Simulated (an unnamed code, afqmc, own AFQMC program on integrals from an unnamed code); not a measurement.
# SiBrCl: results and run times by method

SiBrCl has 3 atoms, and is taken here with a charge of +1 and with spin multiplicity 2.

Neighbour distances: Si–Br 2.25 Å, Si–Cl 2.08 Å. Single points, run with the unnamed code. Settings: unrestricted. Each run used 4 threads of an Arm Neoverse V1.

| Method | Basis | Energy (hartree) | Correlation energy (hartree) | Wall time | Notes |
| --- | --- | --- | --- | --- | --- |
| PBE-D4 | def2-TZVPP (132 functions) | −3322.87115 | – | 4.3 s |  |
| r²SCAN-D4 | def2-TZVPP (132 functions) | −3323.51021 | – | 11 s |  |
| B3LYP-D4 | def2-TZVPP (132 functions) | −3323.64526 | – | 3.0 s |  |
| PBE0-D4 | def2-TZVPP (132 functions) | −3323.01163 | – | 2.7 s |  |
| ωB97M-V | def2-TZVPP (132 functions) | −3323.39630 | – | 11 s |  |
| B2PLYP | def2-TZVPP (132 functions) | −3322.94783 | – | 3.5 s | 19 frozen orbitals |
| MP2 | def2-QZVPP (229 functions) | −3321.54861 | −0.87311 | 19 s | 19 frozen orbitals |
| CCSD(T) | def2-TZVPP (132 functions) | −3321.18849 | −0.58373 | 17 s | 19 frozen orbitals |

No ratio to PBE-D4/def2-TZVPP is drawn for the higher levels, because of different settings or searches for a lower state.

Another geometry was used too. Neighbour distances: Si–Br 2.26 Å, Si–Cl 2.09 Å. The geometry need not be a minimum. Single point, computed with afqmc (an in-house AFQMC program). Settings: def2-TZVP (122 functions); unrestricted; 17 correlated electrons; integrals made beforehand. AFQMC/CISD (phaseless, with the CISD trial state; statistical error 0.46 millihartree) result: energy −3321.08032 hartree.

The AFQMC/CISD/def2-TZVP run was launched with `afqmc ham --method phaseless --trial cisd --walkers 1600 --populations 20 --least-time 60 --time-step 0.005 --steps-per-block 50 --equilibration-blocks 28 --max-blocks 4000 --target-error 0.00024 --factor-cut 1e-05 --start spin_pure --seed 2898 --release-times 0.24,0.51,0.99,1.5 --release-step 0.03 --release-every 4 --taylor-order 6`.

Times are wall-clock times, each measured once on a shared host, where other jobs can slow it. The times of the unnamed code are those of a development build of December 2026. Unless noted, its times include a search for a lower state from other starts. Results belong to these settings; their convergence is not shown here.
